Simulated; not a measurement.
# What HF and r²SCAN cost for CH10AsSi2

CH10AsSi2 (SMILES C[SiH2][SiH2][AsH3+]) has 14 atoms, and is taken here with a charge of +1 and with spin multiplicity 1. A run at the r²SCAN-D4/def2-SVP level (132 basis functions) needed 1.2 s, on 2 threads of an AMD EPYC 9R45 (Zen 5).

Neighbour distances include: Si–As 2.53 Å, Si–Si 2.40 Å, Si–C 1.90 Å, As–H 1.47 to 1.48 Å. Single points, run with an electronic-structure code. Hardware for each run: 2 threads of an AMD EPYC 9R45 (Zen 5).

| Method | Basis | Energy (hartree) | Wall time | Notes |
| --- | --- | --- | --- | --- |
| r²SCAN-D4 | def2-SVP (132 functions) | −2858.13106 | 1.2 s | no search from other starts |
| HF | STO-3G (51 functions) | −2823.60376 | 0.18 s |  |

No cost ratio is given, since the runs differ in settings.

The r²SCAN-D4/def2-SVP run was launched with `dft run input.yaml --threads 2 --pin off --max-ram 4350MiB --events-out events.jsonl --progress --plain --runs-dir runs`.

Each time is the wall time of a single run on a shared host, where other jobs can slow it. The times of the program are those of a development build of December 2026. Unless noted, its times include a search for a lower state from other starts. Results belong to these settings; their convergence is not shown here.
